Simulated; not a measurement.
# VH12SO5 at 8 levels of theory: results, times and hardware

VH12SO5 has 19 atoms, and is taken here with a charge of +2 and with spin multiplicity 2. A run at the MP2/def2-TZVP level (309 basis functions) finished in 2.0 min, on 4 threads of an Arm Neoverse N1, building on an earlier run. Every run below took under five minutes.

Neighbour distances: V–S 2.54 Å, V–O 2.12 Å, S–H 1.36 Å, O–H 0.97 Å. Single points, run with an electronic-structure code. Settings: unrestricted; no search from other starts; started from an earlier run. Hardware for each run: 4 threads of an Arm Neoverse N1.

| Method | Basis | Energy (hartree) | Correlation energy (hartree) | Wall time | Notes |
| --- | --- | --- | --- | --- | --- |
| LDA | def2-TZVP (309 functions) | −1718.97683 | – | 22 s |  |
| PBE-D4 | def2-TZVP (309 functions) | −1724.46983 | – | 43 s |  |
| r²SCAN-D4 | def2-TZVP (309 functions) | −1725.03987 | – | 98 s |  |
| HF | 6-31G (109 functions) | −1721.10604 | – | 14 s |  |
| B3LYP-D4 | 6-31G (109 functions) | −1724.90330 | – | 27 s |  |
| PBE0-D4 | def2-TZVP (309 functions) | −1724.53706 | – | 1.9 min |  |
| r²SCAN0-D4 | def2-TZVP (309 functions) | −1724.96107 | – | 2.8 min |  |
| MP2 | def2-TZVP (309 functions) | −1723.29384 | −1.73896 | 2.0 min | 15 frozen orbitals |

No ratio to PBE-D4/def2-TZVP is drawn for the higher levels, because of different settings or a start from an earlier run. ⟨S²⟩ of the unrestricted determinant reaches 1.75, against 0.75 for a pure spin state.

The MP2/def2-TZVP run was launched with `dft run in.yaml --threads 4 --pin off --events-out ev --progress --plain --max-ram 9574MiB`.

Each time is the wall time of a single run on a shared host, where other jobs can slow it. The times of the program are those of a development build of December 2026. Results belong to these settings; their convergence is not shown here.
